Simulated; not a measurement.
What BLYP and CCSD(T) cost for C3H7NSi

C3H7NSi (SMILES CC=C1N[SiH2]1) has 12 atoms, and is taken here as neutral and with spin multiplicity 1. A run at the CCSD(T)/def2-TZVPP level (264 basis functions) took 2.1 min, on 4 threads of an Arm Neoverse V2. Every run below took under five minutes.

Neighbour distances include: Si–N 1.73 Å, Si–C 1.80 Å, C–N 1.42 Å, C–C 1.33 to 1.49 Å. Single points, run with an electronic-structure code. Each one ran with 4 threads of an Arm Neoverse V2.

Method        Basis                       Energy (hartree)  Correlation energy (hartree)  HOMO–LUMO gap (eV)  Dipole (D)  Wall time  Notes
BLYP-D4       def2-TZVPP (264 functions)  −462.73343        –                             3.53                –           1.8 s
revPBE-D4     def2-TZVPP (264 functions)  −462.71203        –                             3.61                –           1.8 s
B97M-V        def2-TZVPP (264 functions)  −462.71458        –                             3.95                –           8.0 s
r²SCAN-D4     def2-TZVPP (264 functions)  −462.66480        –                             4.06                1.15        4.2 s      also forces
CAM-B3LYP-D4  def2-TZVPP (264 functions)  −462.71085        –                             7.72                –           2.9 s
HSE06-D4      def2-TZVPP (264 functions)  −462.45131        –                             4.72                –           2.8 s
PBE0-D4       def2-TZVPP (264 functions)  −462.46830        –                             5.49                –           2.4 s
PBE-QIDH      def2-TZVPP (264 functions)  −462.34605        –                             –                   –           4.6 s      9 frozen orbitals
MP2           def2-QZVPP (508 functions)  −461.96535        −0.87629                      –                   –           19 s       9 frozen orbitals
RPA@PBE       def2-TZVPP (264 functions)  −462.38244        −1.36769                      –                   –           4.7 s      9 frozen orbitals
CCSD(T)       def2-TZVPP (264 functions)  −461.97334        −0.90151                      –                   –           2.1 min    9 frozen orbitals

With matching settings and hardware, PBE-QIDH/def2-TZVPP took about 2.5 times as long as BLYP-D4/def2-TZVPP, RPA@PBE/def2-TZVPP about 2.6 times and CCSD(T)/def2-TZVPP about 71 times. No ratio to BLYP-D4/def2-TZVPP is drawn for r²SCAN-D4/def2-TZVPP or MP2/def2-QZVPP, since the runs differ in settings.

The CCSD(T)/def2-TZVPP run was launched with:
    dft run in.yaml --threads 4 --pin off --events-out ev --progress --plain --max-ram 10444MiB

Times are wall-clock times, each measured once on a host shared with other jobs, which makes it rough. The program was a development build of December 2026, and later builds may differ in speed. Unless noted, its times include a search for a lower state from other starts. Results belong to these settings; their convergence is not shown here.
